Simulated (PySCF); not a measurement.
# The cost of calculations on PmNH3

PmNH3 has 5 atoms, and is taken here with a charge of +3 and with spin multiplicity 1. A run at the TPSSh level (62 basis functions) finished in 12 s in PySCF, on 2 threads of an Arm Neoverse V1, building on an earlier run. Every run below took under a minute.

Neighbour distances: Pm–N 2.39 Å, N–H 1.05 Å. Single points with forces, computed with PySCF 2.14.0. Settings: Pm lcecp-1-SVP with ECP50, N def2-SVP, H def2-SVP (62 functions); density fitting; 4 f electrons in the core, outside the multiplicity; started from an earlier run. Each one ran with 2 threads of an Arm Neoverse V1.

| Method | Energy (hartree) | HOMO–LUMO gap (eV) | Wall time |
| --- | --- | --- | --- |
| BLYP | −89.28207 | 4.69 | 8.1 s |
| TPSSh | −89.34037 | 6.07 | 12 s |

No cost ratio is given, because of a start from an earlier run.

The TPSSh run was launched with `OMP_NUM_THREADS=2 python run.py`.

Each time is the wall time of a single run on a shared host, where other jobs can slow it. Results belong to these settings; their convergence is not shown here.
